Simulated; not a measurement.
# BSi2H6OF3: results and run times by method

BSi2H6OF3 (SMILES F[BH2-][O+]([SiH2]F)[SiH2]F) has 13 atoms, and is taken here as neutral and with spin multiplicity 1. A run at the r²SCAN-D4/def2-SVP level (136 basis functions) took 3.6 s, on 2 threads of an Arm Neoverse V1.

Neighbour distances include: Si–F 1.59 to 1.62 Å, Si–O 1.65 to 1.69 Å, B–F 1.42 Å, B–O 1.62 Å. Single points, computed with an electronic-structure code. Hardware for each run: 2 threads of an Arm Neoverse V1.

| Method | Basis | Energy (hartree) | HOMO–LUMO gap (eV) | Wall time | Notes |
| --- | --- | --- | --- | --- | --- |
| r²SCAN-D4 | def2-SVP (136 functions) | −981.69014 | 6.51 | 3.6 s | no search from other starts |
| HF | STO-3G (49 functions) | −967.20140 | – | 0.30 s |  |

No ratio is drawn from the two times, since the runs differ in settings.

The r²SCAN-D4/def2-SVP run was launched with `dft run input.yaml --threads 2 --pin off --max-ram 6090MiB --events-out events.jsonl --progress --plain --runs-dir runs`.

Each time is the wall time of a single run on a shared host, where other jobs can slow it. The times of the program are those of a development build of December 2026. Unless noted, its times include a search for a lower state from other starts. The results hold for the settings shown, and need not be converged.
